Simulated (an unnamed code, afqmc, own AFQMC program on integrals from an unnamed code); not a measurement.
# Timings for BH3F: PBE and more

BH3F has 5 atoms, and is taken here as neutral and with spin multiplicity 2. A run at the AFQMC/CISD/cc-pVTZ level (102 basis functions) finished in afqmc, on one NVIDIA H100 GPU and 2 threads of an AMD EPYC 7R13 (Zen 3), building on an earlier run.

Neighbour distances: F–H 1.08 Å, B–H 1.19 to 1.33 Å. The geometry need not be a minimum. Single points, computed with the unnamed code.

| Method | Basis | Energy (hartree) | Correlation energy (hartree) | Dipole (D) | Wall time | Hardware | Notes |
| --- | --- | --- | --- | --- | --- | --- | --- |
| LDA | cc-pVDZ (43 functions) | −125.38343 | – | – | 0.36 s | 1 thread, Arm Neoverse V2 | unrestricted |
| PBE | cc-pVDZ (43 functions) | −126.20988 | – | – | 0.66 s | 1 thread, Arm Neoverse V2 | unrestricted |
| r²SCAN | cc-pVDZ (43 functions) | −126.29592 | – | 2.41 | 1.8 s | 1 thread, Arm Neoverse V2 | unrestricted; also forces |
| HF | cc-pVDZ (43 functions) | −125.73755 | – | – | 0.18 s | 1 thread, Arm Neoverse V2 | unrestricted |
| B3LYP | cc-pVDZ (43 functions) | −126.36526 | – | – | 0.81 s | 1 thread, Arm Neoverse V2 | unrestricted |
| PBE0 | cc-pVDZ (43 functions) | −126.22018 | – | 2.46 | 0.93 s | 1 thread, Arm Neoverse V2 | unrestricted; also forces |
| r²SCAN0 | cc-pVDZ (43 functions) | −126.28172 | – | – | 1.5 s | 1 thread, Arm Neoverse V2 | unrestricted |
| B2PLYP | cc-pVDZ (43 functions) | −126.24464 | – | – | 0.90 s | 1 thread, Arm Neoverse V2 | 2 frozen orbitals; unrestricted |
| MP2 | cc-pVDZ (43 functions) | −126.01582 | −0.27827 | – | 0.51 s | 1 thread, Arm Neoverse V2 | 2 frozen orbitals; unrestricted; also forces |
| RPA@PBE | cc-pVDZ (43 functions) | −126.19314 | −0.47689 | – | 0.93 s | 1 thread, Arm Neoverse V2 | 2 frozen orbitals; unrestricted |
| MRCISD+Q(3,3) | cc-pVDZ (43 functions) | −126.04518 | – | – | 1.3 s | 1 thread, Arm Neoverse V2 | frozen core; restricted open-shell |
| CCSD(T) | cc-pVDZ (43 functions) | −126.04721 | −0.30965 | – | 4.4 s | 1 thread, Arm Neoverse V2 | 2 frozen orbitals; unrestricted; also forces |
| CCSD(T) | def2-QZVPP (204 functions) | −126.22207 | −0.42774 | – | 8.5 s | 1 × NVIDIA H100 + 1 thread, AMD EPYC 7R13 (Zen 3) | 2 frozen orbitals; unrestricted |
| CCSDT | 6-31G (24 functions) | −125.89004 | −0.19320 | – | 2.2 s | 1 thread, Arm Neoverse V2 | 2 frozen orbitals; unrestricted |
| CCSDT(Q) | cc-pVDZ (43 functions) | −126.04847 | −0.31092 | – | 35 s | 1 thread, Arm Neoverse V2 | 2 frozen orbitals; unrestricted |

No ratio to PBE/cc-pVDZ is drawn for the higher levels, because of different hardware or settings or searches for a lower state. CCSDT(Q)/cc-pVDZ lies 1.26 millihartree below CCSD(T)/cc-pVDZ.

The geometry is the same as above. Single point, run with afqmc (an in-house AFQMC program). Settings: cc-pVTZ (102 functions); unrestricted; 13 correlated electrons; integrals made beforehand; AFQMC/CISD (phaseless, with the CISD trial state; statistical error 0.16 millihartree) on one NVIDIA H100 GPU and 2 threads of an AMD EPYC 7R13 (Zen 3). Result: energy −126.18039 hartree.

The AFQMC/CISD/cc-pVTZ run was launched with `afqmc ham --method phaseless --trial cisd --walkers 900 --populations 20 --least-time 60 --time-step 0.005 --steps-per-block 50 --equilibration-blocks 28 --max-blocks 4000 --target-error 0.00021 --factor-cut 1e-05 --start spin_pure --seed 3573 --release-times 0.24,0.51,0.99,1.62,2.4 --release-step 0.03 --release-every 3 --taylor-order 6`.

Each time is the wall time of a single run on a shared host, where other jobs can slow it. Other jobs may have used the GPU too. The times of the unnamed code are those of a development build of December 2026. Unless noted, its times include a search for a lower state from other starts. The results hold for the settings shown, and need not be converged.
